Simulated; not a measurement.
# The cost of calculations on BGeSiH4

BGeSiH4 (SMILES [BH2][GeH]=[SiH]) has 7 atoms, and is taken here as neutral and with spin multiplicity 2. A run at the r²SCAN-D4/def2-SVP level (84 basis functions) needed 3.9 s, on 1 thread of an Intel Xeon Platinum 8375C (Ice Lake). Every run below took under ten seconds.

Neighbour distances include: Ge–Si 2.32 Å, B–Ge 1.98 Å, Ge–H 1.56 Å, Si–H 1.50 Å. Single points, computed with an electronic-structure code. Settings: unrestricted. Each one ran with 1 thread of an Intel Xeon Platinum 8375C (Ice Lake).

| Method | Basis | Energy (hartree) | Wall time | Notes |
| --- | --- | --- | --- | --- |
| r²SCAN-D4 | def2-SVP (84 functions) | −2393.20214 | 3.9 s | no search from other starts |
| HF | STO-3G (36 functions) | −2363.94304 | 0.79 s |  |

No ratio is drawn from the two times, since the runs differ in settings. ⟨S²⟩ of the unrestricted determinant reaches 1.08, against 0.75 for a pure spin state.

The r²SCAN-D4/def2-SVP run was launched with `dft run input.yaml --threads 1 --pin off --max-ram 2610MiB --events-out events.jsonl --progress --plain --runs-dir runs`.

Each time is the wall time of a single run on a host shared with other jobs, which makes it rough. The times of the program are those of a development build of December 2026. Unless noted, its times include a search for a lower state from other starts. The results hold for the settings shown, and need not be converged.
